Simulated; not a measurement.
# WNH3O3: results and run times by method

WNH3O3 has 8 atoms, and is taken here as neutral and with spin multiplicity 3, which need not be its ground state. A run at the CCSD(T)/def2-SVP level (103 basis functions) needed 79 s, on 2 threads of an Arm Neoverse V2.

Neighbour distances: W–O 1.72 to 1.91 Å, W–N 1.94 Å, O–H 0.96 Å, N–H 1.02 Å. Single points, computed with an electronic-structure code. Settings: unrestricted; core potential. Each one ran with 2 threads of an Arm Neoverse V2.

| Method | Basis | Energy (hartree) | Correlation energy (hartree) | Wall time | Notes |
| --- | --- | --- | --- | --- | --- |
| MP2 | def2-TZVPP (222 functions) | −348.73638 | −1.36570 | 17 s | 4 frozen orbitals |
| CCSD(T) | def2-SVP (103 functions) | −348.05384 | −1.07406 | 79 s | 4 frozen orbitals |

No cost ratio is given, since the runs differ in settings.

The CCSD(T)/def2-SVP run was launched with `dft run input.yaml --threads 2 --pin off --max-ram 5220MiB --events-out events.jsonl --progress --plain --runs-dir runs`.

Each time is the wall time of a single run on a shared host, where other jobs can slow it. The times of the program are those of a development build of December 2026. Unless noted, its times include a search for a lower state from other starts. The results hold for the settings shown, and need not be converged.
